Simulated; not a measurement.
# C3H5Al at 6 levels of theory: results, times and hardware

C3H5Al has 9 atoms, and is taken here as neutral and with spin multiplicity 1. A run at the CCSD(T)/def2-TZVPP level (205 basis functions) finished in 64 s, on 2 threads of an Arm Neoverse V1.

Neighbour distances: Al–C 1.83 Å, C–C 1.31 to 1.50 Å, Al–H 1.58 Å, C–H 1.09 to 1.10 Å. Single points, run with an electronic-structure code. Settings: def2-TZVPP (205 functions). Each one ran with 2 threads of an Arm Neoverse V1.
- PBE-D4: 2.4 s; energy −359.40012 hartree
- r²SCAN-D4: 6.0 s; energy −359.58914 hartree
- B3LYP-D4: 3.1 s; energy −359.73097 hartree
- PBE0-D4: 3.3 s; energy −359.42838 hartree, HOMO–LUMO gap 3.49 eV
- ωB97M-V: 11 s; energy −359.60594 hartree
- CCSD(T) (8 frozen orbitals): 64 s; energy −358.99021 hartree, correlation energy −0.63748 hartree

At the same numerical settings on the same kind of machine, r²SCAN-D4 took about 2.5 times as long as PBE-D4, ωB97M-V about 4.5 times and CCSD(T) about 27 times.

The CCSD(T) run was launched with `dft run in.yaml --threads 2 --pin off --events-out ev --progress --plain --max-ram 4352MiB`.

Times are wall-clock times, each measured once on a shared host, where other jobs can slow it. The program was a development build of December 2026, and later builds may differ in speed. Unless noted, its times include a search for a lower state from other starts. Results belong to these settings; their convergence is not shown here.
